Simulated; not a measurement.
# Al15PO24 at 3 levels of theory: results, times and hardware

The system is a supercell of composition Al15PO24 with a charge of +1 per cell. A run at the HSE06 level (40 atoms, 1×1×1 shifted k mesh) took 42 s, on 8 threads of an Intel Xeon Platinum 8259CL (Cascade Lake), building on an earlier run. Every run below took under a minute.

Cell: 40 atoms, edges of 5.181, 10.361 and 10.361 Å, angles of 55.3°, 8.76 Å³ per atom. Single points with forces, run with an electronic-structure code. Settings: a 1×1×1 shifted k mesh; spin-polarised; total moment held. Each one ran with 8 threads of an Intel Xeon Platinum 8259CL (Cascade Lake).

| Method | Basis | Gap (eV) | Largest force (eV/Å) | Net moment (μB) | Wall time | Notes |
| --- | --- | --- | --- | --- | --- | --- |
| PBE | PAW (an earlier set), 550 eV | 0.97 | 0.020 | 1.00 | 5.5 s |  |
| r²SCAN | PAW (an earlier set), 500 eV | 1.77 | 0.710 | 1.00 | 8.9 s |  |
| HSE06 | PAW (an earlier set), 420 eV | 2.54 | 0.806 | 1.00 | 42 s | started from an earlier run; also populations, field gradients and analysis of states |

No ratio to PBE is drawn for r²SCAN or HSE06, since the runs differ in settings.

The HSE06 run was launched with `dft run input.yaml --threads 8 --pin off --max-ram 18841MiB --backend cpu --events-out ev --progress --plain --runs-dir out`.

Each time is the wall time of a single run on a host shared with other jobs, which makes it rough. The times of the program are those of a development build of December 2026. With spin, its times can include a search for a lower state. Gaps lie between the cell's highest filled and lowest empty level on the k mesh. The 1×1×1 mesh is coarse, and a denser one would cost more. Results belong to these settings; their convergence is not shown here.
